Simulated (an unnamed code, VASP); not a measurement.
# TiW15Se32: results and run times by method

The system is a slab of composition TiW15Se32. A run at the HSE06 level (48 atoms, 1×1×1 k mesh) took 85 s in the unnamed code, on one NVIDIA GB200 GPU and 8 threads of an Arm Neoverse V2.

Cell: 48 atoms, edges of 13.081, 13.081 and 18.000 Å, angles of 90°, 90° and 120°. Single points with forces, populations and analysis of states, computed with the unnamed code. Settings: a 1×1×1 k mesh; spin-polarised. Hardware for each run: one NVIDIA GB200 GPU and 8 threads of an Arm Neoverse V2.

| Method | Basis | Gap (eV) | Largest force (eV/Å) | Net moment (μB) | Wall time |
| --- | --- | --- | --- | --- | --- |
| r²SCAN | PAW, 500 eV | 0.37 | 0.183 | 2.00 | 12 s |
| HSE06 | PAW, 420 eV | – | 0.294 | – | 85 s |

No ratio is drawn from the two times, since the runs differ in settings. At one k point in this cell, the results of HSE06 may be off.

The cell is the same as above. Single points with forces, stress and populations, run with VASP 6.6.1. Settings: a 1×1×1 k mesh; spin-polarised.

| Method | Basis | Largest force (eV/Å) | Net moment (μB) | Hardware | Notes |
| --- | --- | --- | --- | --- | --- |
| PBEsol | PAW (Se, Ti_sv, W_sv), 400 eV | 0.117 | 1.30 | 1 MPI rank, Intel Xeon (Emerald Rapids) | also fields on a grid |
| r²SCAN | PAW (Se, Ti_sv, W_sv), 440 eV | 0.172 | 1.95 | 1 × NVIDIA H100 + 4 MPI ranks, AMD EPYC 7R13 (Zen 3) |  |

The HSE06 run was launched with `dft run in.yaml --threads 8 --pin off --max-ram 118750MiB --runs-dir r --events-out ev --progress --plain --backend cuda --devices 0, --max-vram 170GiB`.

Times are wall-clock times, each measured once on a host shared with other jobs, which makes it rough. Other jobs may have used the GPU too. The times of the unnamed code are those of a development build of December 2026. With spin, its times can include a search for a lower state. Gaps lie between the cell's highest filled and lowest empty level on the k mesh. Results belong to these settings; their convergence is not shown here.
